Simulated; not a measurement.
# What PBE and r²SCAN cost for Sr5Sb3

The system is a crystal of composition Sr5Sb3. A relaxation of cell and atoms at the r²SCAN level (16 atoms, 6×6×6 k mesh) finished in 16 min, on 1 thread of an Arm Neoverse V2.

Starting cell: 16 atoms, space group P6_3/mcm, edges of 9.572, 9.572 and 7.454 Å, angles of 90°, 90° and 120°, 36.97 Å³ per atom. Relaxations of cell and atoms, run with an electronic-structure code. Settings: a 6×6×6 k mesh; no spin polarisation. Each one ran with 1 thread of an Arm Neoverse V2.
- PBE-D3(BJ) (plane waves to 420 eV with PAW): 10 min; relaxed volume 35.46 Å³/atom, no gap
- r²SCAN (plane waves to 500 eV with PAW): 16 min; relaxed volume 37.06 Å³/atom, no gap

No cost ratio is given, since the runs differ in settings.

The r²SCAN run was launched with `dft run input.yaml --threads 1 --pin off --max-ram 2560MiB --backend cpu --events-out ev --progress --plain --runs-dir out`.

Each time is the wall time of a single run on a shared host, where other jobs can slow it. The program was a development build of December 2026, and later builds may differ in speed. The results hold for the settings shown, and need not be converged.
